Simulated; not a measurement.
# SiSe2 at 11 levels of theory: results, times and hardware

SiSe2 has 3 atoms, and is taken here with a charge of +1 and with spin multiplicity 2. A run at the CCSD(T)/def2-TZVPP level (138 basis functions) finished in 20 s, on 4 threads of an Arm Neoverse V2, building on an earlier run.

Neighbour distances: Se–Se 2.29 Å, Si–Se 2.35 Å. Single points, computed with an electronic-structure code. Settings: unrestricted; no search from other starts. Hardware for each run: 4 threads of an Arm Neoverse V2.

| Method | Basis | Energy (hartree) | Correlation energy (hartree) | Wall time | Notes |
| --- | --- | --- | --- | --- | --- |
| PBE-D4 | def2-TZVP (133 functions) | −5091.49525 | – | 2.0 s | started from an earlier run; also forces |
| B97M-V | def2-TZVP (133 functions) | −5091.39326 | – | 7.5 s | started from an earlier run |
| r²SCAN-D4 | def2-TZVP (133 functions) | −5092.29503 | – | 4.7 s | started from an earlier run |
| HF | 6-31G (67 functions) | −5087.55060 | – | 0.76 s |  |
| HSE06-D4 | def2-TZVP (133 functions) | −5091.66215 | – | 3.3 s | started from an earlier run |
| PBE0-D4 | def2-TZVP (133 functions) | −5091.66159 | – | 4.0 s | started from an earlier run |
| r²SCANh-D4 | def2-TZVP (133 functions) | −5092.28518 | – | 7.0 s | started from an earlier run |
| B2PLYP | def2-TZVP (133 functions) | −5091.47116 | – | 4.2 s | 23 frozen orbitals; started from an earlier run |
| MP2 | def2-TZVP (133 functions) | −5088.98235 | −0.59688 | 2.4 s | 23 frozen orbitals; started from an earlier run |
| RPA@PBE | def2-TZVP (133 functions) | −5089.25275 | −0.91840 | 2.8 s | 23 frozen orbitals; started from an earlier run |
| CCSD(T) | def2-TZVPP (138 functions) | −5089.02650 | −0.64086 | 20 s | 23 frozen orbitals; started from an earlier run |

No ratio to PBE-D4/def2-TZVP is drawn for the higher levels, since the runs differ in settings.

The CCSD(T)/def2-TZVPP run was launched with `dft run in.yaml --threads 4 --pin off --events-out ev --progress --plain --max-ram 3916MiB`.

Times are wall-clock times, each measured once on a host shared with other jobs, which makes it rough. The times of the program are those of a development build of December 2026. Results belong to these settings; their convergence is not shown here.
